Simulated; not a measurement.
# Timings for C5H5NSSi: r²SCAN, CCSD(T) and more

C5H5NSSi (SMILES N#Cc1ccsc1[SiH3]) has 13 atoms, and is taken here as neutral and with spin multiplicity 1. A run at the CCSD(T)/def2-SVP level (145 basis functions) finished in 80 s, on 2 threads of an Intel Xeon at 2.5 GHz (Skylake/Cascade Lake). Every run below took under five minutes.

Neighbour distances include: C–S 1.71 Å, Si–C 1.88 Å, C–N 1.16 Å, C–C 1.37 to 1.43 Å. Single points, run with an electronic-structure code. Hardware for each run: 2 threads of an Intel Xeon at 2.5 GHz (Skylake/Cascade Lake).
- MP2 (def2-TZVPP, 340 functions; 16 frozen orbitals): 49 s; energy −934.51593 hartree, correlation energy −1.26342 hartree
- CCSD(T) (def2-SVP, 145 functions; 16 frozen orbitals): 80 s; energy −933.85599 hartree, correlation energy −1.12438 hartree

No ratio is drawn from the two times, since the runs differ in settings.

Another geometry was used too. Neighbour distances include: C–S 1.72 to 1.73 Å, Si–C 1.88 Å, C–N 1.15 Å, C–C 1.35 to 1.42 Å. Single point, computed with an electronic-structure code. Settings: def2-SVP (145 functions); no search from other starts. r²SCAN-D4 took 7.2 s on 2 threads of an Intel Xeon at 2.5 GHz (Skylake/Cascade Lake). Result: energy −935.35365 hartree, HOMO–LUMO gap 4.36 eV.

The CCSD(T)/def2-SVP run was launched with `dft run input.yaml --threads 2 --pin off --max-ram 5220MiB --events-out events.jsonl --progress --plain --runs-dir runs`.

Times are wall-clock times, each measured once on a shared host, where other jobs can slow it. The program was a development build of December 2026, and later builds may differ in speed. Unless noted, its times include a search for a lower state from other starts. The results hold for the settings shown, and need not be converged.
